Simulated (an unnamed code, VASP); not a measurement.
What HSE06 cost for NaC64

The system is a supercell of composition NaC64. A run at the HSE06 level (65 atoms, 1×1×1 shifted k mesh) took 34 s in the unnamed code, on one NVIDIA H100 GPU and 4 threads of an AMD EPYC 7R13 (Zen 3).

Cell: 65 atoms, edges of 7.108 Å, angles of 90°, 5.52 Å³ per atom. Single point with forces, populations, fields on a grid and analysis of states, run with the unnamed code. Settings: plane waves to 420 eV with PAW; a 1×1×1 shifted k mesh; spin-polarised; symmetry off. HSE06 took 34 s on one NVIDIA H100 GPU and 4 threads of an AMD EPYC 7R13 (Zen 3). Result: largest force 0.239 eV/Å.

At one k point in this cell, the results of HSE06 may be off.

The cell is the same as above. Single point with forces, stress and populations, run with VASP 6.6.1. Settings: plane waves to 520 eV with PAW (C, Na_pv); a 1×1×1 shifted k mesh; spin-polarised; symmetry off. Result: gap 0.33 eV, pressure 20.3 GPa, largest force 0.393 eV/Å, net moment 0.97 μB.

The HSE06 run was launched with:
    dft run in.yaml --threads 4 --pin off --max-ram 58900MiB --runs-dir r --events-out ev --progress --plain --backend cuda --devices 0, --max-vram 37GiB

Each time is the wall time of a single run on a shared host, where other jobs can slow it. Other jobs may have used the GPU too. The times of the unnamed code are those of a development build of December 2026. With spin, its times can include a search for a lower state. Gaps lie between the cell's highest filled and lowest empty level on the k mesh. The 1×1×1 mesh is coarse, and a denser one would cost more. The results hold for the settings shown, and need not be converged.
